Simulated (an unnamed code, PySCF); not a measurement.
How long does CCSD(T) take for C5H9FS2?

C5H9FS2 (SMILES CC1(F)CCSSC1) has 17 atoms, and is taken here as neutral and with spin multiplicity 1. A run at the CCSD(T)/def2-SVP level (165 basis functions) needed 77 s in the unnamed code, on 4 threads of an Arm Neoverse V1.

Neighbour distances include: S–S 2.09 Å, C–S 1.84 to 1.86 Å, C–F 1.41 Å, C–C 1.52 to 1.56 Å. Single points, run with the unnamed code. Each run used 4 threads of an Arm Neoverse V1.

Method   Basis                       Energy (hartree)  Correlation energy (hartree)  Wall time  Notes
MP2      def2-TZVPP (396 functions)  −1090.66890       −1.45504                      25 s       16 frozen orbitals
CCSD(T)  def2-SVP (165 functions)    −1089.86354       −1.26773                      77 s       16 frozen orbitals

No ratio is drawn from the two times, since the runs differ in settings.

Another geometry was used too. Neighbour distances include: S–S 2.04 Å, C–S 1.82 to 1.83 Å, C–F 1.40 Å, C–C 1.52 to 1.54 Å. TDDFT calculation with polarisability, run with PySCF 2.14.0 (with in-house routines). Settings: def2-SVPD (249 functions); density fitting; HSE06 (6 singlets). Result: lowest singlet excitation 4.32 eV, HOMO–LUMO gap 5.10 eV.

Another geometry was used too. Neighbour distances include: S–S 2.03 Å, C–S 1.83 to 1.84 Å, C–F 1.40 Å, C–C 1.52 to 1.54 Å. Single point, computed with the unnamed code. Settings: def2-SVP (165 functions); no search from other starts. r²SCAN-D4 took 3.6 s on 4 threads of an Arm Neoverse V1. Result: energy −1091.50133 hartree.

The CCSD(T)/def2-SVP run was launched with:
    dft run input.yaml --threads 4 --pin off --max-ram 7830MiB --events-out events.jsonl --progress --plain --runs-dir runs

Each time is the wall time of a single run on a host shared with other jobs, which makes it rough. The times of the unnamed code are those of a development build of December 2026. Unless noted, its times include a search for a lower state from other starts. Results belong to these settings; their convergence is not shown here.
